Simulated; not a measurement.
Sr3CoN3: results and run times by method

The system is a crystal of composition Sr3CoN3. A run at the r²SCAN level (14 atoms, 5×5×6 k mesh) finished in 8.9 min, on 1 thread of an Intel Xeon at 2.5 GHz (Skylake/Cascade Lake).

Cell: 14 atoms, space group P6_3/m, edges of 7.592, 7.592 and 5.278 Å, angles of 90°, 90° and 120°, 18.82 Å³ per atom. Single points with forces, stress, populations and field gradients, computed with an electronic-structure code. Settings: a 5×5×6 k mesh; spin-polarised. Each run used 1 thread of an Intel Xeon at 2.5 GHz (Skylake/Cascade Lake).

Method  Basis        Gap (eV)  Pressure (GPa)  Largest force (eV/Å)  Net moment (μB)  Wall time  Notes
PBE+U   PAW, 420 eV  none      3.3             1.648                 0.00             5.6 min    U = 3.4 eV on Co
r²SCAN  PAW, 500 eV  none      1.1             0.845                 6.62             8.9 min    also fields on a grid

No cost ratio is given, since the runs differ in settings. The forces show that the atoms are well away from equilibrium.

The r²SCAN run was launched with:
    dft run input.yaml --threads 1 --pin off --max-ram 3072MiB --backend cpu --events-out ev --progress --plain --runs-dir out

Each time is the wall time of a single run on a shared host, where other jobs can slow it. The program was a development build of December 2026, and later builds may differ in speed. With spin, its times can include a search for a lower state. Results belong to these settings; their convergence is not shown here.
